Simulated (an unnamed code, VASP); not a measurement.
# ScAl14: results and run times by method

The system is a slab of composition ScAl14. A relaxation of the atoms at the r²SCAN level (15 atoms, 9×9×1 k mesh) finished in 2.0 min in the unnamed code, on 4 threads of an Intel Xeon at 2.5 GHz (Skylake/Cascade Lake).

Starting cell: 15 atoms, edges of 4.888, 4.888 and 21.217 Å, angles of 90°, 90° and 120°. Relaxation of the atoms, run with the unnamed code. Further output: fields on a grid. Settings: plane waves to 500 eV with PAW (an earlier set); a 9×9×1 k mesh; no spin polarisation. r²SCAN took 2.0 min on 4 threads of an Intel Xeon at 2.5 GHz (Skylake/Cascade Lake). Result: no gap.

Another structure of this composition, at the start: 15 atoms, edges of 4.949, 4.949 and 21.332 Å, angles of 90°, 90° and 120°. Relaxation of the atoms, computed with VASP 6.6.1. Settings: plane waves to 450 eV with PAW (Al, Sc_sv); a 9×9×1 k mesh; no spin polarisation; PBE, with 1 MPI rank on an Intel Xeon. Result: no gap.

The r²SCAN run was launched with `dft run input.yaml --threads 4 --pin off --max-ram 12288MiB --backend cpu --events-out ev --progress --plain --runs-dir out`.

Times are wall-clock times, each measured once on a shared host, where other jobs can slow it. The times of the unnamed code are those of a development build of December 2026. Results belong to these settings; their convergence is not shown here.
